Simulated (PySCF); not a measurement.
# How long does PBE0 take for C6H8O2?

C6H8O2 (SMILES CC=CC=COC=O) has 16 atoms, and is taken here as neutral and with spin multiplicity 1. An NMR calculation at the PBE0/def2-SVPD level (230 basis functions) took 42 s in PySCF, on 1 thread of an Intel Xeon Platinum 8488C (Sapphire Rapids). Every run below took under a minute.

Neighbour distances: C–O 1.20 to 1.38 Å, C–C 1.33 to 1.49 Å, C–H 1.08 to 1.10 Å. NMR calculations, computed with PySCF 2.14.0 (with in-house routines). Settings: density fitting. Hardware for each run: 1 thread of an Intel Xeon Platinum 8488C (Sapphire Rapids).
- PBE0 (def2-SVPD, 230 functions; also field gradients): 42 s; mean C shielding 84.0 ppm, mean H shielding 26.71 ppm, HOMO–LUMO gap 5.35 eV
- X3LYP (STO-3G, 48 functions): 6.2 s; mean C shielding 141.5 ppm, mean H shielding 28.43 ppm, HOMO–LUMO gap 5.68 eV

No cost ratio is given, since the runs differ in settings.

Times are wall-clock times, each measured once on a shared host, where other jobs can slow it. Results belong to these settings; their convergence is not shown here.
